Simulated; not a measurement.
# Timings for SnSi2H4F: PBE0, CCSD(T) and more

SnSi2H4F has 8 atoms, and is taken here with a charge of +1 and with spin multiplicity 1. A run at the CCSD(T)/def2-SVP level (96 basis functions) needed 26 s, on 1 thread of an Arm Neoverse N1. Every run below took under a minute.

Neighbour distances include: Sn–Si 2.60 Å, Sn–F 2.30 Å, Si–Si 2.35 Å, Si–F 1.77 Å. Single points, run with an electronic-structure code. Settings: core potential. Each run used 1 thread of an Arm Neoverse N1.

| Method | Basis | Energy (hartree) | Correlation energy (hartree) | HOMO–LUMO gap (eV) | Wall time | Notes |
| --- | --- | --- | --- | --- | --- | --- |
| PBE0 | def2-TZVPD (218 functions) | −895.03025 | – | 3.06 | 31 s | also forces |
| MP2 | def2-TZVPP (221 functions) | −893.61358 | −0.77237 | – | 26 s | 15 frozen orbitals |
| CCSD(T) | def2-SVP (96 functions) | −893.01627 | −0.51514 | – | 26 s | 15 frozen orbitals |

No ratio to PBE0/def2-TZVPD is drawn for MP2/def2-TZVPP or CCSD(T)/def2-SVP, since the runs differ in settings.

The CCSD(T)/def2-SVP run was launched with `dft run input.yaml --threads 1 --pin off --max-ram 2610MiB --events-out events.jsonl --progress --plain --runs-dir runs`.

Times are wall-clock times, each measured once on a host shared with other jobs, which makes it rough. The program was a development build of December 2026, and later builds may differ in speed. Unless noted, its times include a search for a lower state from other starts. Results belong to these settings; their convergence is not shown here.
